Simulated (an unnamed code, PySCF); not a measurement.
# Timings for C3H7BFN: r²SCAN and more

C3H7BFN (SMILES [BH3-][N+]#CCCF) has 13 atoms, and is taken here as neutral and with spin multiplicity 1.

Neighbour distances include: C–F 1.37 Å, C–N 1.15 Å, C–C 1.44 to 1.53 Å, B–N 1.46 Å. Single points, computed with the unnamed code. Hardware for each run: 2 threads of an Intel Xeon at 2.7 GHz.

| Method | Basis | Energy (hartree) | Wall time | Notes |
| --- | --- | --- | --- | --- |
| r²SCAN-D4 | def2-SVP (119 functions) | −297.54098 | 1.7 s | no search from other starts |
| HF | STO-3G (37 functions) | −292.38982 | 0.24 s |  |

No ratio is drawn from the two times, since the runs differ in settings.

Another geometry was used too. Neighbour distances include: C–F 1.37 Å, C–N 1.15 Å, B–N 1.46 Å, C–C 1.44 to 1.53 Å. TDDFT calculation with polarisability, computed with PySCF 2.14.0 (with in-house routines). Settings: def2-SVPD (179 functions); density fitting; PBE0 (6 singlets and 2 triplets). Result: lowest singlet excitation 5.52 eV, HOMO–LUMO gap 7.02 eV.

The r²SCAN-D4/def2-SVP run was launched with `dft run input.yaml --threads 2 --pin off --max-ram 4350MiB --events-out events.jsonl --progress --plain --runs-dir runs`.

Each time is the wall time of a single run on a shared host, where other jobs can slow it. The times of the unnamed code are those of a development build of December 2026. Unless noted, its times include a search for a lower state from other starts. The results hold for the settings shown, and need not be converged.
